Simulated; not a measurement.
# How long does CCSD(T) take for AlBH4S?

AlBH4S has 7 atoms, and is taken here as neutral and with spin multiplicity 1. A run at the CCSD(T)/def2-TZVPP level (171 basis functions) took 20 s, on 2 threads of an Arm Neoverse V2.

Neighbour distances include: Al–S 2.19 Å, Al–B 2.12 Å, S–H 1.34 Å, Al–H 1.59 Å. Single points, run with an electronic-structure code. Settings: def2-TZVPP (171 functions). Hardware for each run: 2 threads of an Arm Neoverse V2.
- PBE-D4: 1.6 s; energy −667.53134 hartree
- r²SCAN-D4: 3.4 s; energy −667.81471 hartree
- B3LYP-D4: 2.3 s; energy −667.94992 hartree
- PBE0-D4: 2.6 s; energy −667.59891 hartree, HOMO–LUMO gap 5.14 eV
- ωB97M-V: 7.0 s; energy −667.82672 hartree
- CCSD(T) (11 frozen orbitals): 20 s; energy −666.90769 hartree, correlation energy −0.41693 hartree

With matching settings and hardware, r²SCAN-D4 took about 2.1 times as long as PBE-D4, ωB97M-V about 4.4 times and CCSD(T) about 12 times.

The CCSD(T) run was launched with `dft run in.yaml --threads 2 --pin off --events-out ev --progress --plain --max-ram 4352MiB`.

Times are wall-clock times, each measured once on a host shared with other jobs, which makes it rough. The times of the program are those of a development build of December 2026. Unless noted, its times include a search for a lower state from other starts. The results hold for the settings shown, and need not be converged.
